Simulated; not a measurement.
# Timings for C4H12MoO: PBE, HSE06 and more

C4H12MoO has 18 atoms, and is taken here with a charge of +1 and with spin multiplicity 2. A run at the HSE06-D4/def2-TZVP level (267 basis functions) took 24 s, on 4 threads of an Arm Neoverse N1, building on an earlier run. Every run below took under a minute.

Neighbour distances: Mo–O 1.68 Å, Mo–C 2.12 to 2.21 Å, C–H 1.10 to 1.12 Å. Single points, run with an electronic-structure code. Settings: def2-TZVP (267 functions); unrestricted; no search from other starts; core potential. Each run used 4 threads of an Arm Neoverse N1.

| Method | Energy (hartree) | Wall time | Notes |
| --- | --- | --- | --- |
| PBE-D4 | −302.59754 | 13 s | started from an earlier run |
| HSE06-D4 | −302.52978 | 24 s | started from an earlier run |
| PBE0-D4 | −302.54413 | 27 s |  |

No ratio to PBE-D4 is drawn for HSE06-D4 or PBE0-D4, because of different settings or a start from an earlier run.

The HSE06-D4 run was launched with `dft run in.yaml --threads 4 --pin off --events-out ev --progress --plain --max-ram 4787MiB`.

Each time is the wall time of a single run on a host shared with other jobs, which makes it rough. The program was a development build of December 2026, and later builds may differ in speed. The results hold for the settings shown, and need not be converged.
